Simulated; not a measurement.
# Timings for Sn32CO64: PBE, HSE06 and more

The system is a supercell of composition Sn32CO64 with a charge of +1 per cell. A run at the HSE06 level (97 atoms, 1×1×1 k mesh) needed 90 s, on one NVIDIA H100 GPU and 4 threads of an AMD EPYC 7R13 (Zen 3), building on an earlier run. Every run below took under five minutes.

Cell: 97 atoms, edges of 11.626, 11.626 and 13.654 Å, angles of 54°, 54° and 71.9°, 12.45 Å³ per atom. Single points with forces, computed with an electronic-structure code. Settings: spin-polarised; total moment held. Each one ran with one NVIDIA H100 GPU and 4 threads of an AMD EPYC 7R13 (Zen 3).
- PBE (plane waves to 420 eV with PAW (an earlier set); 2×2×2 shifted mesh; started from an earlier run; also populations, field gradients and analysis of states): 52 s; gap 0.17 eV, largest force 0.281 eV/Å, net moment 1.00 μB
- r²SCAN (plane waves to 500 eV with PAW (an earlier set); 1×1×1 mesh): 13 s; gap 1.50 eV, largest force 0.353 eV/Å, net moment 1.00 μB
- HSE06 (plane waves to 420 eV with PAW (an earlier set); 1×1×1 mesh; started from an earlier run; also populations, field gradients and analysis of states): 90 s; gap 2.09 eV, largest force 0.367 eV/Å, net moment 1.00 μB

No ratio to PBE is drawn for r²SCAN or HSE06, since the runs differ in settings. At one k point in this cell, the results of HSE06 may be off.

Each time is the wall time of a single run on a shared host, where other jobs can slow it. Other jobs may have used the GPU too. The program was a development build of December 2026, and later builds may differ in speed. With spin, its times can include a search for a lower state. Gaps lie between the cell's highest filled and lowest empty level on the k mesh. Results belong to these settings; their convergence is not shown here.
